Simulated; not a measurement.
# How long does r²SCAN take for CH6AlSi2?

CH6AlSi2 (SMILES C[Si+]1[AlH][SiH2]1) has 10 atoms, and is taken here with a charge of +1 and with spin multiplicity 1. A run at the r²SCAN-D4/def2-SVP level (98 basis functions) took 3.9 s, on 1 thread of an Intel Xeon at 2.7 GHz.

Neighbour distances include: Si–Si 2.46 Å, Al–Si 2.46 to 2.52 Å, Si–C 1.92 Å, Si–H 1.48 to 1.51 Å. Single points, computed with an electronic-structure code. Each run used 1 thread of an Intel Xeon at 2.7 GHz.
- r²SCAN-D4 (def2-SVP, 98 functions; no search from other starts): 3.9 s; energy −862.39902 hartree, HOMO–LUMO gap 1.97 eV
- HF (STO-3G, 38 functions): 0.67 s; energy −850.87010 hartree

No cost ratio is given, since the runs differ in settings.

The r²SCAN-D4/def2-SVP run was launched with `dft run input.yaml --threads 1 --pin off --max-ram 2610MiB --events-out events.jsonl --progress --plain --runs-dir runs`.

Each time is the wall time of a single run on a shared host, where other jobs can slow it. The times of the program are those of a development build of December 2026. Unless noted, its times include a search for a lower state from other starts. The results hold for the settings shown, and need not be converged.
